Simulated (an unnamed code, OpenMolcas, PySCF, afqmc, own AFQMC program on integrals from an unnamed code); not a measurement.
The cost of calculations on SiH3O

SiH3O has 5 atoms, and is taken here with a charge of +1 and with spin multiplicity 1. A run at the CCSD(T)/def2-QZVPP level (217 basis functions) needed 6.5 s in the unnamed code, on one NVIDIA H100 GPU and 1 thread of an AMD EPYC 7R13 (Zen 3).

Neighbour distances: Si–O 1.65 Å, Si–H 1.49 to 1.50 Å, O–H 0.96 Å. Single points, computed with the unnamed code.

Method    Basis                       Energy (hartree)  Correlation energy (hartree)  HOMO–LUMO gap (eV)  Wall time  Hardware                                           Notes
BLYP      cc-pVDZ (47 functions)      −366.17694        –                             –                   0.76 s     1 thread, Arm Neoverse V1
PBE       cc-pVDZ (47 functions)      −365.95692        –                             3.31                0.64 s     1 thread, Arm Neoverse V1
r²SCAN    cc-pVDZ (47 functions)      −366.12159        –                             –                   1.8 s      1 thread, Arm Neoverse V1                          also forces
HF        cc-pVDZ (47 functions)      −365.23339        –                             –                   0.39 s     1 thread, Arm Neoverse V1                          unrestricted
B3LYP     cc-pVDZ (47 functions)      −366.21004        –                             –                   0.78 s     1 thread, Arm Neoverse V1
PBE0      cc-pVDZ (47 functions)      −365.98186        –                             5.66                0.97 s     1 thread, Arm Neoverse V1                          also forces
ωB97M-V   cc-pVDZ (47 functions)      −366.13995        –                             10.03               3.8 s      1 thread, Arm Neoverse V1                          also forces
B2PLYP    cc-pVDZ (47 functions)      −365.99905        –                             –                   1.2 s      1 thread, Arm Neoverse V1                          6 frozen orbitals
MP2       cc-pVDZ (47 functions)      −365.51314        −0.27975                      –                   0.54 s     1 thread, Arm Neoverse V1                          6 frozen orbitals; also forces
RPA@PBE   cc-pVDZ (47 functions)      −365.67873        −0.47117                      –                   1.3 s      1 thread, Arm Neoverse V1                          6 frozen orbitals
CCSD(T)   cc-pVDZ (47 functions)      −365.54299        −0.30960                      –                   1.5 s      1 thread, Arm Neoverse V1                          6 frozen orbitals; also forces
CCSD(T)   def2-QZVPP (217 functions)  −365.70410        −0.40486                      –                   6.5 s      1 × NVIDIA H100 + 1 thread, AMD EPYC 7R13 (Zen 3)  6 frozen orbitals
BCCD(T)   cc-pVDZ (47 functions)      −365.54300        −0.30961                      –                   0.81 s     1 thread, Arm Neoverse V1                          6 frozen orbitals
CCSDT(Q)  cc-pVDZ (47 functions)      −365.54469        −0.31129                      –                   21 s       1 thread, Arm Neoverse V1                          6 frozen orbitals

On like hardware and at like settings, ωB97M-V/cc-pVDZ took about 2.1 times as long as r²SCAN/cc-pVDZ, and CCSD(T)/cc-pVDZ about 0.83 times. A ratio under one can come from fewer iterations or a quieter host. No ratio to r²SCAN/cc-pVDZ is drawn for the other higher levels, because of different hardware or settings or a very short run. CCSDT(Q)/cc-pVDZ lies 1.70 millihartree below CCSD(T)/cc-pVDZ.

The geometry is the same as above. Single point, run with afqmc (an in-house AFQMC program). Settings: cc-pVDZ (47 functions); 12 correlated electrons; integrals made beforehand. AFQMC/CISD (phaseless, with the CISD trial state; statistical error 0.20 millihartree) result: energy −365.54447 hartree.

Another geometry was used too. Neighbour distances: Si–O 1.64 Å, Si–H 1.45 to 1.46 Å, O–H 0.95 Å. Single points, run with OpenMolcas 26.06. Settings: STO-3G (17 functions). Each one ran with 1 thread of an Arm Neoverse V1.

Method   Energy (hartree)  Correlation energy (hartree)  HOMO–LUMO gap (eV)  Notes
PBE      −361.59305        –                             2.97
r²SCAN   −361.78663        –                             3.42
HF       −360.93622        –                             13.68
B3LYP    −361.83531        –                             5.12
B2PLYP   −361.59917        –                             –                   6 frozen orbitals
MP2      −361.03202        −0.09580                      –                   6 frozen orbitals
CISD     −361.05383        −0.11761                      –                   6 frozen orbitals
CCSD(T)  −361.06686        −0.13063                      –                   6 frozen orbitals

MP2 gives 73 % of the correlation energy of CCSD(T).

Another geometry was used too. Neighbour distances: Si–O 1.68 Å, Si–H 1.49 to 1.50 Å, O–H 0.96 Å. Single points, run with PySCF 2.14.0 (with in-house routines). Settings: ma-def2-TZVP (94 functions). Each run used 1 thread of an AMD EPYC 7B13 (Zen 3).

Method        Energy (hartree)  Correlation energy (hartree)  HOMO–LUMO gap (eV)  Notes
HF            −365.28099        –                             12.51               density fitting
ωB97X-D3(BJ)  −366.26866        –                             10.30               density fitting
MP2           −365.62229        −0.34127                      –                   6 frozen orbitals
CCSD(T)       −365.65459        −0.37357                      –                   6 frozen orbitals

No ratio to HF is drawn for ωB97X-D3(BJ), MP2 or CCSD(T), because of different settings or a very short run. MP2 gives 91 % of the correlation energy of CCSD(T).

The CCSD(T)/def2-QZVPP run was launched with:
    dft run in.yaml --threads 1 --pin off --events-out ev --progress --plain --max-ram 24576MiB --backend cuda --devices 0, --max-vram 18GiB

Each time is the wall time of a single run on a host shared with other jobs, which makes it rough. Other jobs may have used the GPU too. The unnamed code was a development build of December 2026, and later builds may differ in speed. Unless noted, its times include a search for a lower state from other starts. Results belong to these settings; their convergence is not shown here.
